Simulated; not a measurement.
# The cost of calculations on Pt2Se3S

The system is a crystal of composition Pt2Se3S. A run at the HSE06 level (6 atoms, 8×6×4 k mesh) needed 14 min, on 4 threads of an AMD EPYC 7R43 (Zen 3).

Cell: 6 atoms, space group Pm, edges of 3.671, 4.507 and 6.358 Å, angles of 90.2°, 90° and 90°, 17.53 Å³ per atom. Single points with forces, stress and bands on a path, computed with an electronic-structure code. Settings: plane waves to 420 eV with PAW; no spin polarisation.
- LDA-D3(BJ) (10×8×6 mesh; also DOS and fields on a grid): 2.3 min on 4 threads of an Arm Neoverse N1; no gap, pressure 0.0 GPa, largest force 0.001 eV/Å
- HSE06 (8×6×4 mesh): 14 min on 4 threads of an AMD EPYC 7R43 (Zen 3); no gap, pressure 8.8 GPa, largest force 0.202 eV/Å

No ratio is drawn from the two times, since the runs differ in hardware and settings.

The HSE06 run was launched with `dft run input.yaml --threads 4 --pin off --max-ram 6144MiB --backend cpu --events-out ev --progress --plain --runs-dir out`.

Times are wall-clock times, each measured once on a host shared with other jobs, which makes it rough. The times of the program are those of a development build of December 2026. The results hold for the settings shown, and need not be converged.
